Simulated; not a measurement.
# Mg2S: results and run times by method

The system is a crystal of composition Mg2S. A run at the r²SCAN level (3 atoms, 12×12×12 k mesh) finished in 11 s, on 1 thread of an Intel Xeon 6975P-C (Granite Rapids). Every run below took under a minute.

Starting cell: 3 atoms, space group R-3m, edges of 6.011 Å, angles of 34.6°, 20.86 Å³ per atom. Relaxation of cell and atoms, computed with an electronic-structure code. Settings: plane waves to 420 eV with PAW; a 12×12×12 k mesh; no spin polarisation. PBE took 25 s on 1 thread of an Intel Xeon 6975P-C (Granite Rapids). Result: relaxed volume 21.00 Å³/atom, no gap.

Another cell: 3 atoms, space group R-3m, edges of 6.007 Å, angles of 34.8°, 21.00 Å³ per atom. Single point with forces and stress, computed with an electronic-structure code. Settings: plane waves to 500 eV with PAW; a 12×12×12 k mesh; no spin polarisation. r²SCAN took 11 s on 1 thread of an Intel Xeon 6975P-C (Granite Rapids). Result: no gap, pressure −1.0 GPa, largest force 0.108 eV/Å.

The r²SCAN run was launched with `dft run input.yaml --threads 1 --pin off --max-ram 2560MiB --backend cpu --events-out ev --progress --plain --runs-dir out`.

Each time is the wall time of a single run on a host shared with other jobs, which makes it rough. The times of the program are those of a development build of December 2026. The results hold for the settings shown, and need not be converged.
